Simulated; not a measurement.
# C2FO: results and run times by method

C2FO has 4 atoms, and is taken here with a charge of −1 and with spin multiplicity 1. A run at the r²SCAN-D4/def2-SVPD level (86 basis functions) finished in 2.8 s, on 1 thread of an Intel Xeon at 2.5 GHz (Skylake/Cascade Lake).

Neighbour distances: O–F 1.45 Å, C–F 1.52 Å, C–C 1.20 Å. Single points, run with an electronic-structure code. Hardware for each run: 1 thread of an Intel Xeon at 2.5 GHz (Skylake/Cascade Lake).
- r²SCAN-D4 (def2-SVPD, 86 functions; no search from other starts): 2.8 s; energy −250.62524 hartree
- HF (STO-3G, 20 functions): 0.27 s; energy −246.22897 hartree

No cost ratio is given, since the runs differ in settings.

The r²SCAN-D4/def2-SVPD run was launched with `dft run input.yaml --threads 1 --pin off --max-ram 2610MiB --events-out events.jsonl --progress --plain --runs-dir runs`.

Times are wall-clock times, each measured once on a shared host, where other jobs can slow it. The times of the program are those of a development build of December 2026. Unless noted, its times include a search for a lower state from other starts. The results hold for the settings shown, and need not be converged.
